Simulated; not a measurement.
# The cost of calculations on C2H7InOSi

C2H7InOSi (SMILES O=C[SiH2][CH2][InH2]) has 12 atoms, and is taken here as neutral and with spin multiplicity 1. A run at the CCSD(T)/def2-TZVPP level (283 basis functions) finished in 9.5 s, on one NVIDIA H100 GPU and 2 threads of an AMD EPYC 7R13 (Zen 3).

Neighbour distances include: In–C 2.16 Å, Si–C 1.85 to 1.93 Å, C–O 1.21 Å, In–H 1.72 Å. Single points, run with an electronic-structure code. Settings: core potential. Each one ran with one NVIDIA H100 GPU and 2 threads of an AMD EPYC 7R13 (Zen 3).

| Method | Basis | Energy (hartree) | Correlation energy (hartree) | HOMO–LUMO gap (eV) | Dipole (D) | Wall time | Notes |
| --- | --- | --- | --- | --- | --- | --- | --- |
| PBE-D4 | def2-TZVPP (283 functions) | −634.96425 | – | 2.82 | 1.26 | 3.3 s | also forces |
| r²SCAN-D4 | def2-TZVPP (283 functions) | −635.25534 | – | 3.28 | 1.42 | 3.7 s | also forces |
| B3LYP-D4 | def2-TZVPP (283 functions) | −635.40833 | – | 4.48 | 1.53 | 3.8 s | also forces |
| PBE0-D4 | def2-TZVPP (283 functions) | −635.00031 | – | 4.95 | – | 2.9 s |  |
| ωB97X-V | def2-TZVPP (283 functions) | −635.18333 | – | 9.04 | – | 3.2 s |  |
| B2PLYP | def2-TZVPP (283 functions) | −634.83561 | – | – | – | 2.6 s | 12 frozen orbitals |
| MP2 | def2-QZVPP (533 functions) | −634.07497 | −1.21521 | – | – | 6.0 s | 12 frozen orbitals |
| CCSD(T) | def2-TZVPP (283 functions) | −633.89852 | −1.05632 | – | – | 9.5 s | 12 frozen orbitals |

No ratio to PBE-D4/def2-TZVPP is drawn for the higher levels, because of different settings or a GPU on a shared host.

The CCSD(T)/def2-TZVPP run was launched with `dft run in.yaml --threads 2 --pin off --events-out ev --progress --plain --max-ram 22528MiB --backend cuda --devices 0, --max-vram 18GiB`.

Each time is the wall time of a single run on a host shared with other jobs, which makes it rough. Other jobs may have used the GPU too. The program was a development build of December 2026, and later builds may differ in speed. Unless noted, its times include a search for a lower state from other starts. Results belong to these settings; their convergence is not shown here.
